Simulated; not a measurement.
# How long does r²SCAN take for C5H3NO2S?

C5H3NO2S (SMILES C=C(OC=O)C(=S)C#N) has 12 atoms, and is taken here as neutral and with spin multiplicity 1. A run at the r²SCAN-D4/def2-SVP level (145 basis functions) took 2.4 s, on 4 threads of an Arm Neoverse V1. Every run below took under ten seconds.

Neighbour distances include: C–S 1.64 Å, C–O 1.19 to 1.40 Å, C–N 1.15 Å, C–C 1.33 to 1.46 Å. Single points, computed with an electronic-structure code. Each run used 4 threads of an Arm Neoverse V1.
- r²SCAN-D4 (def2-SVP, 145 functions; no search from other starts): 2.4 s; energy −794.99502 hartree
- HF (STO-3G, 52 functions): 0.26 s; energy −783.24110 hartree

No cost ratio is given, since the runs differ in settings.

The r²SCAN-D4/def2-SVP run was launched with `dft run input.yaml --threads 4 --pin off --max-ram 7830MiB --events-out events.jsonl --progress --plain --runs-dir runs`.

Times are wall-clock times, each measured once on a shared host, where other jobs can slow it. The program was a development build of December 2026, and later builds may differ in speed. Unless noted, its times include a search for a lower state from other starts. The results hold for the settings shown, and need not be converged.
